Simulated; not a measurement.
# C4H7GeNS: results and run times by method

C4H7GeNS (SMILES Nc1c[c]([GeH3])cs1) has 14 atoms, and is taken here as neutral and with spin multiplicity 1. A run at the CCSD(T)/def2-SVP level (155 basis functions) finished in 1.8 min, on 2 threads of an Intel Xeon at 2.5 GHz (Skylake/Cascade Lake). Every run below took under five minutes.

Neighbour distances include: Ge–C 1.94 Å, C–S 1.74 to 1.75 Å, C–N 1.39 Å, C–C 1.37 to 1.44 Å. Single points, run with an electronic-structure code. Each run used 2 threads of an Intel Xeon at 2.5 GHz (Skylake/Cascade Lake).

| Method | Basis | Energy (hartree) | Correlation energy (hartree) | Wall time | Notes |
| --- | --- | --- | --- | --- | --- |
| MP2 | def2-TZVPP (343 functions) | −2684.23836 | −1.28475 | 44 s | 19 frozen orbitals |
| CCSD(T) | def2-SVP (155 functions) | −2683.46323 | −1.14836 | 1.8 min | 19 frozen orbitals |

No ratio is drawn from the two times, since the runs differ in settings.

Another geometry was used too. Neighbour distances include: Ge–C 1.94 Å, C–S 1.73 to 1.74 Å, C–N 1.38 Å, C–C 1.36 to 1.42 Å. Single point, computed with an electronic-structure code. Settings: def2-SVP (155 functions); no search from other starts. r²SCAN-D4 took 8.4 s on 2 threads of an Intel Xeon at 2.5 GHz (Skylake/Cascade Lake). Result: energy −2685.87034 hartree, HOMO–LUMO gap 4.17 eV.

The CCSD(T)/def2-SVP run was launched with `dft run input.yaml --threads 2 --pin off --max-ram 5220MiB --events-out events.jsonl --progress --plain --runs-dir runs`.

Each time is the wall time of a single run on a host shared with other jobs, which makes it rough. The program was a development build of December 2026, and later builds may differ in speed. Unless noted, its times include a search for a lower state from other starts. Results belong to these settings; their convergence is not shown here.
